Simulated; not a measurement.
# Timings for Mg8Ga16O31: PBEsol and HSE06

The system is a supercell of composition Mg8Ga16O31. A run at the HSE06 level (55 atoms, 1×1×1 shifted k mesh) needed 9.0 s, on one NVIDIA GB200 GPU and 8 threads of an Arm Neoverse V2. Every run below took under ten seconds.

Cell: 55 atoms, edges of 8.360 Å, angles of 90°, 10.62 Å³ per atom. Single point with forces, populations and analysis of states, computed with an electronic-structure code. Settings: plane waves to 420 eV with PAW; a 1×1×1 shifted k mesh; no spin polarisation; symmetry off. HSE06 took 9.0 s on one NVIDIA GB200 GPU and 8 threads of an Arm Neoverse V2. Result: gap 3.54 eV, largest force 0.127 eV/Å.

Starting cell: 55 atoms, edges of 8.360 Å, angles of 90°, 10.62 Å³ per atom. Its atoms' positions may differ from those above. Relaxation of the atoms, run with an electronic-structure code. Further output: populations. Settings: plane waves to 420 eV with PAW; a 1×1×1 shifted k mesh; no spin polarisation; symmetry off. PBEsol took 3.5 s on one NVIDIA GB200 GPU and 8 threads of an Arm Neoverse V2. Result: gap 2.43 eV.

The HSE06 run was launched with `dft run in.yaml --threads 8 --pin off --max-ram 118750MiB --runs-dir r --events-out ev --progress --plain --backend cuda --devices 0, --max-vram 170GiB`.

Times are wall-clock times, each measured once on a host shared with other jobs, which makes it rough. Other jobs may have used the GPU too. The times of the program are those of a development build of December 2026. Gaps lie between the cell's highest filled and lowest empty level on the k mesh. The 1×1×1 mesh is coarse, and a denser one would cost more. Results belong to these settings; their convergence is not shown here.
